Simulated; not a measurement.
# P2N3 at 9 levels of theory: results, times and hardware

P2N3 has 5 atoms, and is taken here with a charge of −1 and with spin multiplicity 3, which need not be its ground state. A run at the MP2/def2-QZVPPD level (328 basis functions) took 96 s, on 4 threads of an Arm Neoverse N1. Every run below took under ten minutes.

Neighbour distances: P–P 2.28 Å, P–N 1.73 Å, N–N 1.27 Å. Single points, run with an electronic-structure code. Settings: unrestricted. Each run used 4 threads of an Arm Neoverse N1.

| Method | Basis | Energy (hartree) | Correlation energy (hartree) | Wall time | Notes |
| --- | --- | --- | --- | --- | --- |
| LDA | def2-TZVPPD | −843.21343 | – | 8.0 s |  |
| PBE-D4 | def2-TZVPPD | −846.53135 | – | 13 s |  |
| r²SCAN-D4 | def2-TZVPPD | −846.86569 | – | 23 s |  |
| B3LYP-D4 | def2-TZVPPD | −847.03515 | – | 16 s |  |
| PBE0-D4 | def2-SVPD (108 functions) | −846.14143 | – | 6.1 s |  |
| ωB97M-V | def2-TZVPPD | −846.90303 | – | 76 s |  |
| B2PLYP | def2-TZVPPD | −846.62692 | – | 23 s | 13 frozen orbitals |
| MP2 | def2-QZVPPD (328 functions) | −845.76913 | −0.92697 | 96 s | 13 frozen orbitals |
| CCSD(T) | def2-TZVPPD | −845.75744 | −0.94156 | 7.5 min | 13 frozen orbitals |

No ratio to PBE-D4/def2-TZVPPD is drawn for the higher levels, because of different settings or searches for a lower state. The T1 diagnostic reaches 0.054, so coupled cluster is less dependable here than usual.

The MP2/def2-QZVPPD run was launched with `dft run input.yaml --threads 4 --pin off --max-ram 10240MiB --backend cpu --events-out ev --progress --plain --runs-dir out`.

Each time is the wall time of a single run on a shared host, where other jobs can slow it. The program was a development build of December 2026, and later builds may differ in speed. Unless noted, its times include a search for a lower state from other starts. The results hold for the settings shown, and need not be converged.
